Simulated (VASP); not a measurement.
# What PBE and r²SCAN cost for RbIn

The system is a crystal of composition RbIn. A run at the r²SCAN level (4 atoms, 7×7×7 k mesh) needed 4.2 min in VASP, with 1 MPI rank on an Intel Xeon. Every run below took under five minutes.

Cell: 4 atoms, space group Fd-3m, edges of 5.966 Å, angles of 60°, 37.54 Å³ per atom. Single points, computed with VASP 6.6.1. Settings: a 7×7×7 k mesh; no spin polarisation.

| Method | Basis | Gap (eV) | Pressure (GPa) | Wall time | Hardware | Notes |
| --- | --- | --- | --- | --- | --- | --- |
| PBE | PAW (In_d, Rb_sv), 520 eV | none | 0.0 | 54 s | 1 MPI rank, Intel Xeon 6975P-C (Granite Rapids) | also fields on a grid |
| r²SCAN | PAW (In_d, Rb_sv), 550 eV | none | −0.8 | 4.2 min | 1 MPI rank, Intel Xeon |  |

No cost ratio is given, since the runs differ in hardware and settings. The time of r²SCAN includes a first step with PBE, which took 64 s. A busy host probably lengthened the run of PBE.

Each step of the r²SCAN run was launched with `mpirun -np 1 vasp_std > vasp.out`.

Each time is the wall time of a single run on a shared host, where other jobs can slow it. The results hold for the settings shown, and need not be converged.
